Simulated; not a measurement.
# How long does PBE0 take for Si3H8S?

Si3H8S (SMILES [SiH3][SiH2]S[SiH3]) has 12 atoms, and is taken here as neutral and with spin multiplicity 3, which need not be its ground state. A run at the PBE0/def2-TZVPD level (247 basis functions) needed 18 s, on 2 threads of an Intel Xeon 6975P-C (Granite Rapids). Every run below took under a minute.

Neighbour distances: Si–S 2.15 to 2.17 Å, Si–Si 2.35 Å, Si–H 1.49 to 1.50 Å. Single point, computed with an electronic-structure code. Settings: def2-TZVPD (247 functions); unrestricted. PBE0 took 18 s on 2 threads of an Intel Xeon 6975P-C (Granite Rapids). Result: energy −1270.86540 hartree.

Another geometry was used too. Neighbour distances: Si–S 2.14 to 2.17 Å, Si–Si 2.31 Å, Si–H 1.45 to 1.47 Å. Single point, run with an electronic-structure code. Settings: def2-SVP (112 functions); unrestricted; no search from other starts. r²SCAN-D4 took 2.3 s on 2 threads of an Intel Xeon 6975P-C (Granite Rapids). Result: energy −1270.81969 hartree.

The PBE0/def2-TZVPD run was launched with `dft run input.yaml --threads 2 --pin off --max-ram 4350MiB --events-out events.jsonl --progress --plain --runs-dir runs`.

Times are wall-clock times, each measured once on a host shared with other jobs, which makes it rough. The times of the program are those of a development build of December 2026. Unless noted, its times include a search for a lower state from other starts. Results belong to these settings; their convergence is not shown here.
